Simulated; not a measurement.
# C2HFIn at 2 levels of theory: results, times and hardware

C2HFIn has 5 atoms, and is taken here with a charge of −1 and with spin multiplicity 1. A run at the r²SCAN-D4/def2-SVPD level (103 basis functions) finished in 3.0 s, on 1 thread of an Arm Neoverse V1. Every run below took under ten seconds.

Neighbour distances: In–C 2.42 Å, C–F 1.35 Å, C–C 1.21 Å. No bond of normal length joins C2FIn and H, which come within 2.30 Å. Single points, run with an electronic-structure code. Each run used 1 thread of an Arm Neoverse V1.
- r²SCAN-D4 (def2-SVPD, 103 functions; no search from other starts; core potential): 3.0 s; energy −366.54060 hartree
- HF (STO-3G, 43 functions): 0.50 s; energy −5855.94124 hartree

No cost ratio is given, since the runs differ in settings.

The r²SCAN-D4/def2-SVPD run was launched with `dft run input.yaml --threads 1 --pin off --max-ram 2610MiB --events-out events.jsonl --progress --plain --runs-dir runs`.

Each time is the wall time of a single run on a host shared with other jobs, which makes it rough. The times of the program are those of a development build of December 2026. Unless noted, its times include a search for a lower state from other starts. Results belong to these settings; their convergence is not shown here.
